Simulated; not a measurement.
# What HF and r²SCAN cost for C5H9P

C5H9P (SMILES C1CC1P1CC1) has 15 atoms, and is taken here as neutral and with spin multiplicity 1. A run at the r²SCAN-D4/def2-SVP level (133 basis functions) finished in 1.9 s, on 4 threads of an Arm Neoverse V1.

Neighbour distances: C–P 1.84 to 1.85 Å, C–C 1.49 to 1.51 Å, C–H 1.08 to 1.09 Å. Single points, computed with an electronic-structure code. Each run used 4 threads of an Arm Neoverse V1.

| Method | Basis | Energy (hartree) | Wall time | Notes |
| --- | --- | --- | --- | --- |
| r²SCAN-D4 | def2-SVP (133 functions) | −536.84789 | 1.9 s | no search from other starts |
| HF | STO-3G (43 functions) | −529.13029 | 0.16 s |  |

No cost ratio is given, since the runs differ in settings.

The r²SCAN-D4/def2-SVP run was launched with `dft run input.yaml --threads 4 --pin off --max-ram 7830MiB --events-out events.jsonl --progress --plain --runs-dir runs`.

Times are wall-clock times, each measured once on a host shared with other jobs, which makes it rough. The times of the program are those of a development build of December 2026. Unless noted, its times include a search for a lower state from other starts. The results hold for the settings shown, and need not be converged.
